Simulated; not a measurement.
# CH4BrSiSn: results and run times by method

CH4BrSiSn has 8 atoms, and is taken here with a charge of +1 and with spin multiplicity 1. A run at the r²SCAN-D4/def2-SVP level (110 basis functions) took 3.3 s, on 2 threads of an Arm Neoverse V1.

Neighbour distances include: Sn–Br 3.00 Å, Sn–C 2.26 Å, Si–Br 2.38 Å, Si–H 1.48 Å. Single points, run with an electronic-structure code. Hardware for each run: 2 threads of an Arm Neoverse V1.

| Method | Basis | Energy (hartree) | Wall time | Notes |
| --- | --- | --- | --- | --- |
| r²SCAN-D4 | def2-SVP (110 functions) | −3117.75727 | 3.3 s | no search from other starts; core potential |
| HF | STO-3G (63 functions) | −8833.11846 | 1.0 s |  |

No ratio is drawn from the two times, since the runs differ in settings.

The r²SCAN-D4/def2-SVP run was launched with `dft run input.yaml --threads 2 --pin off --max-ram 4350MiB --events-out events.jsonl --progress --plain --runs-dir runs`.

Times are wall-clock times, each measured once on a host shared with other jobs, which makes it rough. The program was a development build of December 2026, and later builds may differ in speed. Unless noted, its times include a search for a lower state from other starts. Results belong to these settings; their convergence is not shown here.
